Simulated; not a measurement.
The cost of calculations on Y7

Y7 has 7 atoms, and is taken here with a charge of +1 and with spin multiplicity 1. A run at the RPA@PBE/def2-TZVP level (280 basis functions) needed 4.0 min, on 4 threads of an Arm Neoverse N1, building on an earlier run.

Neighbour distances: Y–Y 3.21 to 3.44 Å. Single points, run with an electronic-structure code. Settings: def2-TZVP (280 functions); no search from other starts; core potential; started from an earlier run. Each one ran with 4 threads of an Arm Neoverse N1.

Method      Energy (hartree)  Correlation energy (hartree)  HOMO–LUMO gap (eV)  Wall time  Notes
BLYP-D4     −267.67761        –                             0.22                25 s
PBE-D4      −267.97385        –                             0.19                24 s       also forces
r²SCAN-D4   −267.96830        –                             0.34                43 s
LC-ωPBE     −267.80533        –                             4.75                84 s
PBE0-D4     −267.80660        –                             1.39                46 s
r²SCAN0-D4  −267.74453        –                             1.49                62 s
MP2         −266.60383        −1.89959                      –                   2.7 min    no frozen orbitals
RPA@PBE     −267.28308        −2.75874                      –                   4.0 min    no frozen orbitals

No ratio to PBE-D4 is drawn for the higher levels, since the runs differ in settings.

The RPA@PBE run was launched with:
    dft run in.yaml --threads 4 --pin off --events-out ev --progress --plain --max-ram 4787MiB

Each time is the wall time of a single run on a shared host, where other jobs can slow it. The times of the program are those of a development build of December 2026. The results hold for the settings shown, and need not be converged.
